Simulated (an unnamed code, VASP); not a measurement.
The cost of calculations on C3H9N

The system is C3H9N in a periodic box. A run at the HSE06-D3(BJ) level (13 atoms, 1×1×1 k mesh) needed 4.1 s in the unnamed code, on one NVIDIA H100 GPU and 2 threads of an AMD EPYC 7R13 (Zen 3).

Cell: 13 atoms, edges of 14.163, 14.663 and 15.163 Å, angles of 90°. Single points, run with the unnamed code. Settings: a 1×1×1 k mesh; no spin polarisation. Each run used one NVIDIA H100 GPU and 2 threads of an AMD EPYC 7R13 (Zen 3).

Method         Basis        Gap (eV)  Largest force (eV/Å)  Wall time  Notes
PBE            PAW, 420 eV  4.24      0.009                 2.3 s      also forces
revPBE-D3(BJ)  PAW, 420 eV  4.17      0.173                 2.4 s      also forces
r²SCAN         PAW, 500 eV  4.94      0.262                 4.4 s      also forces
HSE06-D3(BJ)   PAW, 420 eV  5.35      –                     4.1 s

No ratio to PBE is drawn for r²SCAN or HSE06-D3(BJ), since the runs differ in settings. From PBE to HSE06-D3(BJ) the gap goes from 4.24 to 5.35 eV.

The cell is the same as above. Single points with forces and stress, computed with VASP 6.6.1. Settings: a 1×1×1 k mesh; no spin polarisation. Each run used 1 MPI rank on an Intel Xeon.

Method        Basis                  Gap (eV)  Largest force (eV/Å)  Notes
PBE           PAW (C, H, N), 520 eV  4.24      0.029
r²SCAN        PAW (C, H, N), 580 eV  4.95      0.204
HSE06-D3(BJ)  PAW (C, H, N), 520 eV  5.35      0.308                 PRECFOCK = Fast; also fields on a grid

The gap is 1.11 eV wider with HSE06-D3(BJ) than with PBE.

Each step of the HSE06-D3(BJ) (VASP) run was launched with:
    mpirun -np 1 vasp_gam > vasp.out

Times are wall-clock times, each measured once on a host shared with other jobs, which makes it rough. Other jobs may have used the GPU too. The unnamed code was a development build of December 2026, and later builds may differ in speed. Gaps lie between the cell's highest filled and lowest empty level on the k mesh. The results hold for the settings shown, and need not be converged.
